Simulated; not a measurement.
# How long does MP2 take for SnNO2F?

SnNO2F (SMILES O=N[O][Sn][F]) has 5 atoms, and is taken here as neutral and with spin multiplicity 1. A run at the MP2/def2-TZVPP level (174 basis functions) took 4.5 s, on 1 thread of an Intel Xeon 6975P-C (Granite Rapids).

Neighbour distances: Sn–F 1.96 Å, Sn–O 2.06 Å, N–O 1.17 to 1.40 Å. Single points, computed with an electronic-structure code. Settings: core potential. Hardware for each run: 1 thread of an Intel Xeon 6975P-C (Granite Rapids).
- PBE0 (def2-TZVPD, 213 functions; also forces): 6.9 s; energy −519.15092 hartree, HOMO–LUMO gap 4.31 eV, dipole 4.63 D
- MP2 (def2-TZVPP, 174 functions; 8 frozen orbitals): 4.5 s; energy −518.27485 hartree, correlation energy −1.22356 hartree
- CCSD(T) (def2-SVP, 82 functions; 8 frozen orbitals): 6.9 s; energy −517.50128 hartree, correlation energy −0.84829 hartree

No ratio to PBE0/def2-TZVPD is drawn for MP2/def2-TZVPP or CCSD(T)/def2-SVP, since the runs differ in settings.

Another geometry was used too. Neighbour distances: Sn–F 2.05 Å, Sn–O 2.18 Å, N–O 1.19 to 1.34 Å. Single point, run with an electronic-structure code. Settings: def2-SVP (82 functions); no search from other starts; core potential. r²SCAN-D4 took 1.2 s on 1 thread of an Intel Xeon 6975P-C (Granite Rapids). Result: energy −518.99957 hartree.

The MP2/def2-TZVPP run was launched with `dft run input.yaml --threads 1 --pin off --max-ram 2610MiB --events-out events.jsonl --progress --plain --runs-dir runs`.

Times are wall-clock times, each measured once on a shared host, where other jobs can slow it. The times of the program are those of a development build of December 2026. Unless noted, its times include a search for a lower state from other starts. The results hold for the settings shown, and need not be converged.
